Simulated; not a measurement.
# C3H8AlCl at 3 levels of theory: results, times and hardware

C3H8AlCl (SMILES CC[CH2][AlH][Cl]) has 13 atoms, and is taken here as neutral and with spin multiplicity 1. A run at the CCSD(T)/def2-SVP level (118 basis functions) took 4.5 s, on 2 threads of an Intel Xeon 6975P-C (Granite Rapids).

Neighbour distances include: Al–Cl 2.13 Å, Al–C 1.97 Å, C–C 1.53 to 1.54 Å, Al–H 1.60 Å. Single points, run with an electronic-structure code. Hardware for each run: 2 threads of an Intel Xeon 6975P-C (Granite Rapids).
- MP2 (def2-TZVPP, 289 functions; 13 frozen orbitals): 5.1 s; energy −820.61251 hartree, correlation energy −0.79758 hartree
- CCSD(T) (def2-SVP, 118 functions; 13 frozen orbitals): 4.5 s; energy −820.16124 hartree, correlation energy −0.71392 hartree

No cost ratio is given, since the runs differ in settings.

Another geometry was used too. Neighbour distances include: Al–Cl 2.03 Å, Al–C 2.00 Å, C–C 1.52 to 1.54 Å, Al–H 1.54 Å. Single point, computed with an electronic-structure code. Settings: def2-SVP (118 functions); no search from other starts. r²SCAN-D4 took 1.3 s on 2 threads of an Intel Xeon 6975P-C (Granite Rapids). Result: energy −821.38704 hartree.

The CCSD(T)/def2-SVP run was launched with `dft run input.yaml --threads 2 --pin off --max-ram 4350MiB --events-out events.jsonl --progress --plain --runs-dir runs`.

Times are wall-clock times, each measured once on a host shared with other jobs, which makes it rough. The program was a development build of December 2026, and later builds may differ in speed. Unless noted, its times include a search for a lower state from other starts. The results hold for the settings shown, and need not be converged.
